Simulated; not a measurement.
# Al15CHO24: results and run times by method

The system is a supercell of composition Al15CHO24. A run at the HSE06 level (41 atoms, 1×1×1 shifted k mesh) took 5.6 s, on one NVIDIA H100 GPU and 4 threads of an AMD EPYC 7R13 (Zen 3). Every run below took under ten seconds.

Cell: 41 atoms, edges of 5.139, 10.279 and 10.279 Å, angles of 55.3°, 8.35 Å³ per atom. Single points with forces, populations and analysis of states, computed with an electronic-structure code. Settings: a 1×1×1 shifted k mesh; no spin polarisation; symmetry off. Hardware for each run: one NVIDIA H100 GPU and 4 threads of an AMD EPYC 7R13 (Zen 3).
- r²SCAN (plane waves to 500 eV with PAW): 2.9 s; gap 4.69 eV, largest force 0.743 eV/Å
- HSE06 (plane waves to 420 eV with PAW): 5.6 s; gap 5.94 eV, largest force 0.757 eV/Å

No cost ratio is given, since the runs differ in settings. The forces show that the atoms are well away from equilibrium.

The HSE06 run was launched with `dft run in.yaml --threads 4 --pin off --max-ram 38950MiB --runs-dir r --events-out ev --progress --plain --backend cuda --devices 0, --max-vram 37GiB`.

Each time is the wall time of a single run on a shared host, where other jobs can slow it. Other jobs may have used the GPU too. The program was a development build of December 2026, and later builds may differ in speed. Gaps lie between the cell's highest filled and lowest empty level on the k mesh. The 1×1×1 mesh is coarse, and a denser one would cost more. Results belong to these settings; their convergence is not shown here.
